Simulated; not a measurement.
B2NOF: results and run times by method

B2NOF (SMILES O=BN=BF) has 5 atoms, and is taken here as neutral and with spin multiplicity 1. A run at the CCSD(T)/def2-TZVPP level (155 basis functions) needed 15 s, on 1 thread of an Intel Xeon 6975P-C (Granite Rapids). Every run below took under a minute.

Neighbour distances: B–F 1.28 Å, B–O 1.21 Å, B–N 1.26 to 1.37 Å. Single points, run with an electronic-structure code. Each one ran with 1 thread of an Intel Xeon 6975P-C (Granite Rapids).

Method   Basis                       Energy (hartree)  Correlation energy (hartree)  HOMO–LUMO gap (eV)  Dipole (D)  Wall time  Notes
PBE0     def2-TZVPD (191 functions)  −279.46892        –                             7.95                4.89        4.2 s      also forces
CCSD(T)  def2-TZVPP (155 functions)  −279.26098        −0.87075                      –                   –           15 s       5 frozen orbitals

No ratio is drawn from the two times, since the runs differ in settings.

Another geometry was used too. Neighbour distances: B–F 1.28 Å, B–O 1.19 Å, B–N 1.26 to 1.37 Å. Single point, computed with an electronic-structure code. Settings: def2-SVP (70 functions); no search from other starts. r²SCAN-D4 took 0.89 s on 1 thread of an Intel Xeon 6975P-C (Granite Rapids). Result: energy −279.30109 hartree, HOMO–LUMO gap 5.89 eV.

The CCSD(T)/def2-TZVPP run was launched with:
    dft run input.yaml --threads 1 --pin off --max-ram 2610MiB --events-out events.jsonl --progress --plain --runs-dir runs

Each time is the wall time of a single run on a shared host, where other jobs can slow it. The program was a development build of December 2026, and later builds may differ in speed. Unless noted, its times include a search for a lower state from other starts. Results belong to these settings; their convergence is not shown here.
